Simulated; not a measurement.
The cost of calculations on Cu2Br4

Cu2Br4 has 6 atoms, and is taken here as neutral and with spin multiplicity 3, which need not be its ground state. A run at the RPA@PBE/def2-SVP level (190 basis functions) needed 14 s, on 4 threads of an Arm Neoverse V2, building on an earlier run. Every run below took under a minute.

Neighbour distances: Cu–Br 2.25 to 2.40 Å, Cu–Cu 3.28 Å. Single points, run with an electronic-structure code. Settings: unrestricted; no search from other starts. Each run used 4 threads of an Arm Neoverse V2.

Method     Basis                     Energy (hartree)  Correlation energy (hartree)  Wall time  Notes
PBE-D4     def2-SVP (190 functions)  −13574.12003      –                             8.0 s      started from an earlier run
revPBE-D4  def2-SVP (190 functions)  −13575.07340      –                             8.0 s      started from an earlier run
r²SCAN-D4  def2-SVP (190 functions)  −13576.11604      –                             19 s       started from an earlier run; also forces
HF         6-31G (162 functions)     −13565.80630      –                             18 s
B3LYP-D4   6-31G (162 functions)     −13575.98937      –                             25 s
PBE0-D4    def2-SVP (190 functions)  −13574.47507      –                             25 s       started from an earlier run
PBE-QIDH   def2-SVP (190 functions)  −13572.48467      –                             42 s       54 frozen orbitals; started from an earlier run
MP2        def2-SVP (190 functions)  −13567.46938      −1.37553                      25 s       54 frozen orbitals; started from an earlier run
RPA@PBE    def2-SVP (190 functions)  −13567.99887      −2.12366                      14 s       54 frozen orbitals; started from an earlier run

At the same numerical settings on the same kind of machine, B3LYP-D4/6-31G took about 1.4 times as long as HF/6-31G. No ratio to HF/6-31G is drawn for the other higher levels, since the runs differ in settings.

The RPA@PBE/def2-SVP run was launched with:
    dft run in.yaml --threads 4 --pin off --events-out ev --progress --plain --max-ram 4787MiB

Each time is the wall time of a single run on a host shared with other jobs, which makes it rough. The times of the program are those of a development build of December 2026. Results belong to these settings; their convergence is not shown here.
